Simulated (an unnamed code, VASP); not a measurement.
How long does G₀W₀@PBE take for LiBr?

The system is a crystal of composition LiBr. A run at the G₀W₀@PBE level (4 atoms, 6×6×4 k mesh) finished in 2.7 min in the unnamed code, on one NVIDIA H100 GPU and 2 threads of an AMD EPYC 7R13 (Zen 3).

Cell: 4 atoms, space group P6_3mc, edges of 4.157, 4.157 and 6.689 Å, angles of 90°, 90° and 120°, 25.03 Å³ per atom. Single points, computed with the unnamed code. Settings: no spin polarisation.

Method      Basis                                k mesh  Gap (eV)  Pressure (GPa)  Correlation energy (eV/atom)  Wall time  Hardware                                                 Notes
PBE         PAW, 420 eV                          6×6×4   4.98      0.5             –                             1.8 s      4 threads, Intel Xeon at 2.5 GHz (Skylake/Cascade Lake)  also forces and stress
r²SCAN      PAW, 500 eV                          6×6×4   5.64      0.0             –                             4.2 s      2 threads, Arm Neoverse V1                               also forces and stress
HF          PAW, 420 eV                          6×6×4   12.70     1.8             –                             3.5 min    2 threads, Arm Neoverse N1                               also forces, stress and bands on a path
HSE06       PAW, 420 eV                          6×6×4   6.15      0.1             –                             2.7 min    2 threads, Arm Neoverse N1                               also forces, stress and bands on a path
PBE0        PAW, 420 eV                          6×6×4   6.85      0.1             –                             2.7 min    2 threads, Arm Neoverse N1                               also forces, stress and bands on a path
RPA@PBE     norm-conserving potentials, 1034 eV  6×6×2   –         –               −6.055                        10 min     1 × NVIDIA H100 + 2 threads, AMD EPYC 7R13 (Zen 3)       response to 195 eV, extrapolated
G₀W₀@HSE06  PAW, 420 eV                          6×6×4   8.07      –               –                             3.9 min    1 × NVIDIA H100 + 2 threads, AMD EPYC 7R13 (Zen 3)       741 empty bands; screening to 220 eV; contour deformation
G₀W₀@PBE    PAW, 420 eV                          6×6×4   7.52      –               –                             2.7 min    1 × NVIDIA H100 + 2 threads, AMD EPYC 7R13 (Zen 3)       741 empty bands; screening to 220 eV; contour deformation
G₀W₀@PBE0   PAW, 420 eV                          6×6×4   8.28      –               –                             5.1 min    1 × NVIDIA H100 + 2 threads, AMD EPYC 7R13 (Zen 3)       741 empty bands; screening to 220 eV; contour deformation

At the same numerical settings on the same kind of machine, PBE0 took about 0.77 times as long as HF. A ratio under one can come from fewer iterations or a quieter host. No ratio to HF is drawn for some of the others, since the runs differ in hardware and settings. The gap is 1.17 eV wider with HSE06 than with PBE. The 8.07 eV of G₀W₀@HSE06 is a quasiparticle gap; its starting point has 6.16 eV.

Starting cell: 4 atoms, space group P6_3mc, edges of 4.189, 4.189 and 6.750 Å, angles of 90°, 90° and 120°, 25.65 Å³ per atom. Relaxation of cell and atoms, computed with VASP 6.6.1. Settings: plane waves to 830 eV with PAW (Br, Li_sv); a 6×6×4 k mesh; no spin polarisation; r²SCAN with 1 MPI rank on an Intel Xeon 6975P-C (Granite Rapids). Result: relaxed volume 24.87 Å³/atom, gap 5.70 eV.

r²SCAN includes a first relaxation with PBE.

Starting cell: 4 atoms, space group P6_3mc, edges of 4.157, 4.157 and 6.689 Å, angles of 90°, 90° and 120°, 25.03 Å³ per atom. Relaxation of cell and atoms, computed with the unnamed code. Further output: fields on a grid. Settings: plane waves to 420 eV with PAW; a 6×6×2 k mesh; no spin polarisation. HSE06 took 35 s on one NVIDIA H100 GPU and 2 threads of an AMD EPYC 7R13 (Zen 3). Result: relaxed volume 25.12 Å³/atom, gap 6.14 eV.

Each step of the r²SCAN (VASP) run was launched with:
    mpirun -np 1 vasp_std > vasp.out

Each time is the wall time of a single run on a shared host, where other jobs can slow it. Other jobs may have used the GPU too. The times of the unnamed code are those of a development build of December 2026. Gaps are read on the k mesh, which can miss the band edges. Results belong to these settings; their convergence is not shown here.
